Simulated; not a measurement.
# Timings for CBP: PBE, CCSD(T) and more

CBP has 3 atoms, and is taken here with a charge of +1 and with spin multiplicity 2. A run at the CCSD(T)/def2-QZVPP level (184 basis functions) finished in 60 s, on 4 threads of an Arm Neoverse V2.

Neighbour distances: C–P 1.69 Å, B–P 1.78 Å, B–C 1.40 Å. Single points, run with an electronic-structure code. Settings: unrestricted.

| Method | Basis | Energy (hartree) | Correlation energy (hartree) | Wall time | Hardware | Notes |
| --- | --- | --- | --- | --- | --- | --- |
| BLYP | def2-QZVPP (184 functions) | −403.82813 | – | 6.5 s | 1 thread, Arm Neoverse V2 |  |
| PBE | def2-QZVPP (184 functions) | −403.59342 | – | 7.5 s | 1 thread, Arm Neoverse V2 |  |
| B97M-V | def2-QZVPP (184 functions) | −403.76193 | – | 16 s | 1 thread, Arm Neoverse V2 |  |
| r²SCAN | def2-QZVPP (184 functions) | −403.76777 | – | 11 s | 1 thread, Arm Neoverse V2 |  |
| HF | def2-QZVPP (184 functions) | −402.85407 | – | 8.5 s | 1 thread, Arm Neoverse V2 |  |
| B3LYP | def2-QZVPP (184 functions) | −403.85069 | – | 7.5 s | 1 thread, Arm Neoverse V2 |  |
| PBE0 | def2-QZVPP (184 functions) | −403.61623 | – | 7.5 s | 1 thread, Arm Neoverse V2 |  |
| ωB97M-V | def2-QZVPP (184 functions) | −403.79161 | – | 22 s | 1 thread, Arm Neoverse V2 |  |
| B2PLYP | def2-QZVPP (184 functions) | −403.65792 | – | 13 s | 1 thread, Arm Neoverse V2 | 7 frozen orbitals |
| CCSD(T) | def2-TZVPP (104 functions) | −403.20595 | −0.36386 | 5.5 s | 1 × NVIDIA H100 + 2 threads, AMD EPYC 7R13 (Zen 3) | 7 frozen orbitals |
| CCSD(T) | def2-QZVPP (184 functions) | −403.23723 | −0.38315 | 60 s | 4 threads, Arm Neoverse V2 | 7 frozen orbitals |

No ratio to PBE/def2-QZVPP is drawn for the higher levels, because of different hardware or settings or searches for a lower state. ⟨S²⟩ of the unrestricted determinant reaches 1.16, against 0.75 for a pure spin state. The T1 diagnostic reaches 0.072, so coupled cluster is less dependable here than usual.

The CCSD(T)/def2-QZVPP run was launched with `dft run in.yaml --threads 4 --pin off --events-out ev --progress --plain --max-ram 9574MiB`.

Times are wall-clock times, each measured once on a host shared with other jobs, which makes it rough. Other jobs may have used the GPU too. The program was a development build of December 2026, and later builds may differ in speed. Unless noted, its times include a search for a lower state from other starts. The results hold for the settings shown, and need not be converged.
